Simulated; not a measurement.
C5H8Si: results and run times by method

C5H8Si (SMILES [SiH3]C#CC1CC1) has 14 atoms, and is taken here as neutral and with spin multiplicity 1. A run at the r²SCAN-D4/def2-SVP level (128 basis functions) finished in 3.9 s, on 2 threads of an Intel Xeon at 2.7 GHz.

Neighbour distances: Si–C 1.84 Å, C–C 1.21 to 1.51 Å, Si–H 1.47 Å, C–H 1.08 Å. Single points, computed with an electronic-structure code. Each run used 2 threads of an Intel Xeon at 2.7 GHz.

Method     Basis                     Energy (hartree)  Wall time  Notes
r²SCAN-D4  def2-SVP (128 functions)  −484.36264        3.9 s      no search from other starts
HF         STO-3G (42 functions)     −477.19193        1.2 s

No ratio is drawn from the two times, since the runs differ in settings.

The r²SCAN-D4/def2-SVP run was launched with:
    dft run input.yaml --threads 2 --pin off --max-ram 4350MiB --events-out events.jsonl --progress --plain --runs-dir runs

Times are wall-clock times, each measured once on a host shared with other jobs, which makes it rough. The program was a development build of December 2026, and later builds may differ in speed. Unless noted, its times include a search for a lower state from other starts. The results hold for the settings shown, and need not be converged.
